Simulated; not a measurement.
# Ca31CuO32: results and run times by method

The system is a supercell of composition Ca31CuO32. A run at the HSE06 level (64 atoms, 1×1×1 shifted k mesh) needed 47 s, on one NVIDIA GB300 GPU and 8 threads of an Arm Neoverse V2. Every run below took under a minute.

Cell: 64 atoms, edges of 9.535 Å, angles of 90°, 13.55 Å³ per atom. Single points with forces, populations and analysis of states, computed with an electronic-structure code. Settings: a 1×1×1 shifted k mesh; spin-polarised; symmetry off.

| Method | Basis | Gap (eV) | Largest force (eV/Å) | Net moment (μB) | Wall time | Hardware |
| --- | --- | --- | --- | --- | --- | --- |
| PBE | PAW, 420 eV | 0.37 | 0.097 | 1.00 | 14 s | 1 × NVIDIA H100 + 2 threads, AMD EPYC 7R13 (Zen 3) |
| r²SCAN | PAW, 500 eV | 0.88 | 0.137 | 1.00 | 19 s | 1 × NVIDIA H100 + 2 threads, AMD EPYC 7R13 (Zen 3) |
| HSE06 | PAW, 420 eV | 2.94 | 0.220 | 1.00 | 47 s | 1 × NVIDIA GB300 + 8 threads, Arm Neoverse V2 |

No ratio to PBE is drawn for r²SCAN or HSE06, since the runs differ in hardware or settings. From PBE to HSE06 the gap goes from 0.37 to 2.94 eV.

The HSE06 run was launched with `dft run in.yaml --threads 8 --pin off --max-ram 118750MiB --runs-dir r --events-out ev --progress --plain --backend cuda --devices 0,`.

Times are wall-clock times, each measured once on a shared host, where other jobs can slow it. Other jobs may have used the GPU too. The program was a development build of December 2026, and later builds may differ in speed. With spin, its times can include a search for a lower state. Gaps lie between the cell's highest filled and lowest empty level on the k mesh. Results belong to these settings; their convergence is not shown here.
